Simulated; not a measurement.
# How long does CCSD(T) take for C4H8F2O?

C4H8F2O (SMILES FCCCOCF) has 15 atoms, and is taken here as neutral and with spin multiplicity 1. A run at the CCSD(T)/def2-TZVPP level (329 basis functions) took 8.5 s, on one NVIDIA H100 GPU and 2 threads of an AMD EPYC 7R13 (Zen 3). Every run below took under ten seconds.

Neighbour distances: C–F 1.39 Å, C–O 1.36 to 1.42 Å, C–C 1.51 to 1.52 Å, C–H 1.09 to 1.10 Å. Single points, computed with an electronic-structure code. Each run used one NVIDIA H100 GPU and 2 threads of an AMD EPYC 7R13 (Zen 3).

| Method | Basis | Energy (hartree) | Correlation energy (hartree) | HOMO–LUMO gap (eV) | Dipole (D) | Wall time | Notes |
| --- | --- | --- | --- | --- | --- | --- | --- |
| PBE-D4 | def2-TZVPP (329 functions) | −431.84408 | – | 7.43 | 1.84 | 3.0 s | also forces |
| r²SCAN-D4 | def2-TZVPP (329 functions) | −432.10453 | – | 8.41 | 1.93 | 3.1 s | also forces |
| B3LYP-D4 | def2-TZVPP (329 functions) | −432.34216 | – | 9.30 | 2.00 | 3.1 s | also forces |
| PBE0-D4 | def2-TZVPP (329 functions) | −431.86538 | – | 9.88 | – | 2.3 s |  |
| ωB97X-V | def2-TZVPP (329 functions) | −432.18603 | – | 14.27 | – | 3.4 s |  |
| B2PLYP | def2-TZVPP (329 functions) | −432.01638 | – | – | – | 2.7 s | 7 frozen orbitals |
| MP2 | def2-QZVPP (639 functions) | −431.58508 | −1.52846 | – | – | 4.5 s | 7 frozen orbitals |
| CCSD(T) | def2-TZVPP (329 functions) | −431.54845 | −1.51110 | – | – | 8.5 s | 7 frozen orbitals |

No ratio to PBE-D4/def2-TZVPP is drawn for the higher levels, because of different settings or a GPU on a shared host.

Another geometry was used too. Neighbour distances: C–F 1.38 to 1.39 Å, C–O 1.36 to 1.42 Å, C–C 1.51 Å, C–H 1.09 to 1.10 Å. Single points, computed with an electronic-structure code. Settings: def2-TZVPP (329 functions). Each run used 4 threads of an Arm Neoverse V2.

| Method | Energy (hartree) | Correlation energy (hartree) | HOMO–LUMO gap (eV) | Wall time | Notes |
| --- | --- | --- | --- | --- | --- |
| revPBE-D4 | −432.20780 | – | 7.38 | 2.7 s |  |
| RPA@PBE | −432.19733 | −2.23822 | – | 9.0 s | 7 frozen orbitals |

At the same numerical settings on the same kind of machine, RPA@PBE took about 3.3 times as long as revPBE-D4.

The CCSD(T)/def2-TZVPP run was launched with `dft run in.yaml --threads 2 --pin off --events-out ev --progress --plain --max-ram 22528MiB --backend cuda --devices 0, --max-vram 18GiB`.

Each time is the wall time of a single run on a shared host, where other jobs can slow it. Other jobs may have used the GPU too. The program was a development build of December 2026, and later builds may differ in speed. Unless noted, its times include a search for a lower state from other starts. The results hold for the settings shown, and need not be converged.
